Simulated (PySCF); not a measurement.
# The cost of calculations on C3H4AlFO2

C3H4AlFO2 (SMILES FC1=CC=[O+][AlH2-][O]1) has 11 atoms, and is taken here as neutral and with spin multiplicity 1. An NMR calculation at the B3LYP/pcSseg-1 level (146 basis functions) needed 12 s in PySCF, on 1 thread of an Arm Neoverse V1. Every run below took under a minute.

Neighbour distances include: Al–O 1.86 to 1.90 Å, C–F 1.31 Å, C–O 1.24 to 1.27 Å, C–C 1.39 to 1.40 Å. NMR calculations, computed with PySCF 2.14.0 (with in-house routines). Settings: pcSseg-1 (146 functions); density fitting. Hardware for each run: 1 thread of an Arm Neoverse V1.

| Method | Mean C shielding (ppm) | Mean H shielding (ppm) | HOMO–LUMO gap (eV) | Wall time |
| --- | --- | --- | --- | --- |
| BP86 | 29.8 | 25.72 | 3.26 | 19 s |
| B3LYP | 25.6 | 25.95 | 4.93 | 12 s |
| LC-ωPBE | 29.6 | 25.83 | 10.19 | 22 s |
| PBE0 | 31.4 | 25.74 | 5.34 | 12 s |

At the same numerical settings on the same kind of machine, PBE0 took about 0.63 times as long as BP86. A ratio under one can come from fewer iterations or a quieter host.

Each time is the wall time of a single run on a host shared with other jobs, which makes it rough. The results hold for the settings shown, and need not be converged.
